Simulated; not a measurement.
# What PBE and CCSD(T) cost for BH3SF2

BH3SF2 has 7 atoms, and is taken here as neutral and with spin multiplicity 1. A run at the CCSD(T)/def2-TZVPP level (177 basis functions) took 47 s, on 2 threads of an AMD EPYC 7R43 (Zen 3). Every run below took under a minute.

Neighbour distances: B–S 1.80 Å, B–F 1.32 Å, S–H 1.34 Å, H–H 0.75 Å. No bond of normal length joins BHSF2 and H2, which come within 3.05 Å. Single points, run with an electronic-structure code. Each one ran with 2 threads of an AMD EPYC 7R43 (Zen 3).

| Method | Basis | Energy (hartree) | Correlation energy (hartree) | HOMO–LUMO gap (eV) | Wall time | Notes |
| --- | --- | --- | --- | --- | --- | --- |
| BLYP-D4 | def2-TZVPP (177 functions) | −624.74433 | – | – | 1.7 s |  |
| PBE-D4 | def2-TZVPP (177 functions) | −624.36302 | – | – | 1.8 s |  |
| B97M-V | def2-TZVPP (177 functions) | −624.60666 | – | – | 7.5 s |  |
| r²SCAN-D4 | def2-TZVPP (177 functions) | −624.64293 | – | – | 3.4 s |  |
| B3LYP-D4 | def2-TZVPP (177 functions) | −624.80152 | – | – | 2.8 s |  |
| PBE0-D4 | def2-TZVPP (177 functions) | −624.40177 | – | 8.59 | 2.5 s |  |
| ωB97M-V | def2-TZVPP (177 functions) | −624.67899 | – | – | 7.0 s |  |
| PBE-QIDH | def2-TZVPP (177 functions) | −624.28993 | – | – | 4.6 s | 8 frozen orbitals |
| MP2 | def2-QZVPP (331 functions) | −623.97031 | −0.86939 | – | 13 s | 8 frozen orbitals |
| RPA@PBE | def2-TZVPP (177 functions) | −624.29219 | −1.26341 | – | 3.9 s | 8 frozen orbitals |
| CCSD(T) | def2-TZVPP (177 functions) | −623.93165 | −0.85242 | – | 47 s | 8 frozen orbitals |

On like hardware and at like settings, PBE-QIDH/def2-TZVPP took about 2.5 times as long as PBE-D4/def2-TZVPP, RPA@PBE/def2-TZVPP about 2.2 times and CCSD(T)/def2-TZVPP about 26 times. No ratio to PBE-D4/def2-TZVPP is drawn for MP2/def2-QZVPP, since the runs differ in settings.

The CCSD(T)/def2-TZVPP run was launched with `dft run in.yaml --threads 2 --pin off --events-out ev --progress --plain --max-ram 4352MiB`.

Times are wall-clock times, each measured once on a shared host, where other jobs can slow it. The program was a development build of December 2026, and later builds may differ in speed. Unless noted, its times include a search for a lower state from other starts. The results hold for the settings shown, and need not be converged.
